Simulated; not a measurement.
# AlSi2NH4: results and run times by method

AlSi2NH4 has 8 atoms, and is taken here as neutral and with spin multiplicity 1. A run at the r²SCAN-D4/def2-SVP level (88 basis functions) took 1.4 s, on 1 thread of an Intel Xeon 6975P-C (Granite Rapids).

Neighbour distances: Al–Si 2.49 Å, Si–N 1.69 Å, Si–H 1.48 Å, Al–H 1.58 Å. Single points, computed with an electronic-structure code. Each one ran with 1 thread of an Intel Xeon 6975P-C (Granite Rapids).

| Method | Basis | Energy (hartree) | HOMO–LUMO gap (eV) | Wall time | Notes |
| --- | --- | --- | --- | --- | --- |
| r²SCAN-D4 | def2-SVP (88 functions) | −878.08059 | 1.36 | 1.4 s | no search from other starts |
| HF | STO-3G (36 functions) | −866.16032 | – | 0.16 s |  |

No ratio is drawn from the two times, since the runs differ in settings.

The r²SCAN-D4/def2-SVP run was launched with `dft run input.yaml --threads 1 --pin off --max-ram 2610MiB --events-out events.jsonl --progress --plain --runs-dir runs`.

Times are wall-clock times, each measured once on a shared host, where other jobs can slow it. The times of the program are those of a development build of December 2026. Unless noted, its times include a search for a lower state from other starts. Results belong to these settings; their convergence is not shown here.
